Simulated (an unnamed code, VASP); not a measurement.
# Timings for SnSe2: r²SCAN

The system is a crystal of composition SnSe2. A relaxation of cell and atoms at the r²SCAN+rVV10 level (6 atoms, 4×4×6 k mesh) needed 44 min in VASP, with 4 MPI ranks on a virtual AMD Turin.

Starting cell: 6 atoms, space group Pnnm, edges of 6.213, 6.365 and 3.944 Å, angles of 90°, 25.99 Å³ per atom. Relaxation of cell and atoms, run with VASP 6.6.1. Settings: plane waves to 600 eV with PAW (Se, Sn_d); a 4×4×6 k mesh; no spin polarisation. r²SCAN+rVV10 took 44 min with 4 MPI ranks on a virtual AMD Turin. Result: relaxed volume 26.33 Å³/atom, gap 0.04 eV.

The time of r²SCAN+rVV10 includes a first step with PBE, which took 56 s. A busy host probably lengthened the run of r²SCAN+rVV10.

Starting cell: 6 atoms, space group Pnnm, edges of 6.251, 6.373 and 4.162 Å, angles of 90°, 27.64 Å³ per atom. Relaxation of cell and atoms, computed with the unnamed code. Settings: plane waves to 420 eV with PAW; a 4×4×6 k mesh; no spin polarisation; PBEsol. Result: relaxed volume 25.99 Å³/atom, no gap.

Each step of the r²SCAN+rVV10 run was launched with `mpirun -np 4 vasp_std > vasp.out`.

Times are wall-clock times, each measured once on a shared host, where other jobs can slow it. The unnamed code was a development build of December 2026. Gaps are read on the k mesh, which can miss the band edges. Results belong to these settings; their convergence is not shown here.
